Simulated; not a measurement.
# How long does r²SCAN take for C4H8BNSi?

C4H8BNSi (SMILES Bc1c[nH]c([SiH3])c1) has 15 atoms, and is taken here as neutral and with spin multiplicity 1. A run at the r²SCAN-D4/def2-SVP level (142 basis functions) finished in 1.5 s, on 2 threads of an Intel Xeon 6975P-C (Granite Rapids). Every run below took under ten seconds.

Neighbour distances include: Si–C 1.87 Å, C–N 1.34 to 1.38 Å, C–C 1.37 to 1.42 Å, B–C 1.52 Å. Single points, run with an electronic-structure code. Each one ran with 2 threads of an Intel Xeon 6975P-C (Granite Rapids).

| Method | Basis | Energy (hartree) | HOMO–LUMO gap (eV) | Wall time | Notes |
| --- | --- | --- | --- | --- | --- |
| r²SCAN-D4 | def2-SVP (142 functions) | −525.87764 | 4.01 | 1.5 s | no search from other starts |
| HF | STO-3G (47 functions) | −517.97355 | – | 0.20 s |  |

No ratio is drawn from the two times, since the runs differ in settings.

The r²SCAN-D4/def2-SVP run was launched with `dft run input.yaml --threads 2 --pin off --max-ram 5220MiB --events-out events.jsonl --progress --plain --runs-dir runs`.

Each time is the wall time of a single run on a host shared with other jobs, which makes it rough. The program was a development build of December 2026, and later builds may differ in speed. Unless noted, its times include a search for a lower state from other starts. The results hold for the settings shown, and need not be converged.
